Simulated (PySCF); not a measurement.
# The cost of calculations on C2H3AlClN

C2H3AlClN has 8 atoms, and is taken here as neutral and with spin multiplicity 1. An NMR calculation at the PBE0/pcSseg-2 level (236 basis functions) took 52 s in PySCF, on 1 thread of an Arm Neoverse N1. Every run below took under a minute.

Neighbour distances: Al–Cl 2.21 Å, Al–C 2.34 Å, C–N 1.17 to 1.41 Å, C–H 1.10 Å. TDDFT calculation with polarisability, computed with PySCF 2.14.0 (with in-house routines). Settings: def2-SVPD (135 functions); density fitting. CAM-B3LYP (6 singlets and 2 triplets) took 22 s on 1 thread of an Arm Neoverse N1. Result: lowest singlet excitation 3.13 eV, HOMO–LUMO gap 6.13 eV.

The geometry is the same as above. NMR calculation with field gradients and a triplet excitation, run with PySCF 2.14.0 (with in-house routines). Settings: pcSseg-2 (236 functions); density fitting. PBE0 took 52 s on 1 thread of an Arm Neoverse N1. Result: mean C shielding 90.3 ppm, mean H shielding 27.97 ppm, HOMO–LUMO gap 3.91 eV.

Each time is the wall time of a single run on a shared host, where other jobs can slow it. The results hold for the settings shown, and need not be converged.
